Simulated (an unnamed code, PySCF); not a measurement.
The cost of calculations on C2H8O3Si3

C2H8O3Si3 (SMILES C#C[SiH](O[SiH3])O[SiH2]O) has 16 atoms, and is taken here as neutral and with spin multiplicity 1. A run at the CCSD(T)/def2-SVP level (164 basis functions) finished in 81 s in the unnamed code, on 2 threads of an Intel Xeon at 2.7 GHz.

Neighbour distances include: Si–O 1.65 to 1.67 Å, Si–C 1.83 Å, C–C 1.22 Å, Si–H 1.48 to 1.49 Å. Single points, run with the unnamed code. Hardware for each run: 2 threads of an Intel Xeon at 2.7 GHz.

Method   Basis                       Energy (hartree)  Correlation energy (hartree)  Wall time  Notes
MP2      def2-TZVPP (393 functions)  −1173.52765       −1.36836                      31 s       20 frozen orbitals
CCSD(T)  def2-SVP (164 functions)    −1172.63425       −1.18128                      81 s       20 frozen orbitals

No cost ratio is given, since the runs differ in settings.

Another geometry was used too. Neighbour distances include: Si–O 1.61 to 1.63 Å, Si–C 1.85 Å, C–C 1.20 Å, Si–H 1.45 to 1.46 Å. NMR calculation with field gradients and fields on a grid, computed with PySCF 2.14.0 (with in-house routines). Settings: pcSseg-1 (197 functions); density fitting; PBE0. Result: mean C shielding 93.5 ppm, mean H shielding 27.47 ppm, HOMO–LUMO gap 8.27 eV.

Another geometry was used too. Neighbour distances include: Si–O 1.61 to 1.63 Å, Si–C 1.85 Å, C–C 1.20 Å, Si–H 1.45 to 1.47 Å. Single point, run with the unnamed code. Settings: def2-SVP (164 functions); no search from other starts. r²SCAN-D4 took 3.3 s on 2 threads of an Intel Xeon at 2.7 GHz. Result: energy −1174.56909 hartree.

The CCSD(T)/def2-SVP run was launched with:
    dft run input.yaml --threads 2 --pin off --max-ram 5220MiB --events-out events.jsonl --progress --plain --runs-dir runs

Each time is the wall time of a single run on a shared host, where other jobs can slow it. The unnamed code was a development build of December 2026, and later builds may differ in speed. Unless noted, its times include a search for a lower state from other starts. Results belong to these settings; their convergence is not shown here.
